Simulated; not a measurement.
# The cost of calculations on C5H4BrCl

C5H4BrCl (SMILES ClC1=CCC=C1Br) has 11 atoms, and is taken here as neutral and with spin multiplicity 1. A run at the CCSD(T)/def2-SVP level (140 basis functions) took 31 s, on 4 threads of an Arm Neoverse V1. Every run below took under a minute.

Neighbour distances: C–Br 1.88 Å, C–Cl 1.73 Å, C–C 1.35 to 1.50 Å, C–H 1.09 to 1.11 Å. Single points, run with an electronic-structure code. Hardware for each run: 4 threads of an Arm Neoverse V1.

| Method | Basis | Energy (hartree) | Correlation energy (hartree) | Wall time | Notes |
| --- | --- | --- | --- | --- | --- |
| MP2 | def2-TZVPP (301 functions) | −3224.87946 | −1.26086 | 10 s | 19 frozen orbitals |
| CCSD(T) | def2-SVP (140 functions) | −3224.03646 | −1.10379 | 31 s | 19 frozen orbitals |

No cost ratio is given, since the runs differ in settings.

Another geometry was used too. Neighbour distances: C–Br 1.88 Å, C–Cl 1.71 Å, C–C 1.34 to 1.49 Å, C–H 1.07 to 1.09 Å. Single point, computed with an electronic-structure code. Settings: def2-SVP (140 functions); no search from other starts. r²SCAN-D4 took 2.4 s on 4 threads of an Arm Neoverse V1. Result: energy −3226.51080 hartree.

The CCSD(T)/def2-SVP run was launched with `dft run input.yaml --threads 4 --pin off --max-ram 7830MiB --events-out events.jsonl --progress --plain --runs-dir runs`.

Times are wall-clock times, each measured once on a shared host, where other jobs can slow it. The times of the program are those of a development build of December 2026. Unless noted, its times include a search for a lower state from other starts. Results belong to these settings; their convergence is not shown here.
